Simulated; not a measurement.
# Timings for C3H9BrGe: PBE, CCSD(T) and more

C3H9BrGe has 14 atoms, and is taken here with a charge of +1 and with spin multiplicity 2. A run at the CCSD(T)/def2-TZVPP level (315 basis functions) took 2.7 min, on one NVIDIA H100 GPU and 2 threads of an AMD EPYC 7R13 (Zen 3).

Neighbour distances: Ge–Br 2.34 Å, Ge–C 1.95 Å, C–H 1.09 Å. Single points, computed with an electronic-structure code. Settings: unrestricted. Each one ran with one NVIDIA H100 GPU and 2 threads of an AMD EPYC 7R13 (Zen 3).

| Method | Basis | Energy (hartree) | Correlation energy (hartree) | Wall time | Notes |
| --- | --- | --- | --- | --- | --- |
| PBE-D4 | def2-TZVPP (315 functions) | −4769.80398 | – | 15 s |  |
| r²SCAN-D4 | def2-TZVPP (315 functions) | −4770.57212 | – | 23 s |  |
| B3LYP-D4 | def2-TZVPP (315 functions) | −4770.76437 | – | 25 s |  |
| PBE0-D4 | def2-TZVPP (315 functions) | −4769.96273 | – | 12 s |  |
| ωB97M-V | def2-TZVPP (315 functions) | −4770.31574 | – | 65 s |  |
| B2PLYP | def2-TZVPP (315 functions) | −4769.78814 | – | 25 s | 21 frozen orbitals |
| MP2 | def2-QZVPP (619 functions) | −4768.15928 | −1.64592 | 63 s | 21 frozen orbitals |
| CCSD(T) | def2-TZVPP (315 functions) | −4767.54445 | −1.12811 | 2.7 min | 21 frozen orbitals |

No ratio to PBE-D4/def2-TZVPP is drawn for the higher levels, because of different settings or searches for a lower state.

The CCSD(T)/def2-TZVPP run was launched with `dft run in.yaml --threads 2 --pin off --events-out ev --progress --plain --max-ram 32768MiB --backend cuda --devices 0, --max-vram 18GiB`.

Times are wall-clock times, each measured once on a shared host, where other jobs can slow it. Other jobs may have used the GPU too. The program was a development build of December 2026, and later builds may differ in speed. Unless noted, its times include a search for a lower state from other starts. Results belong to these settings; their convergence is not shown here.
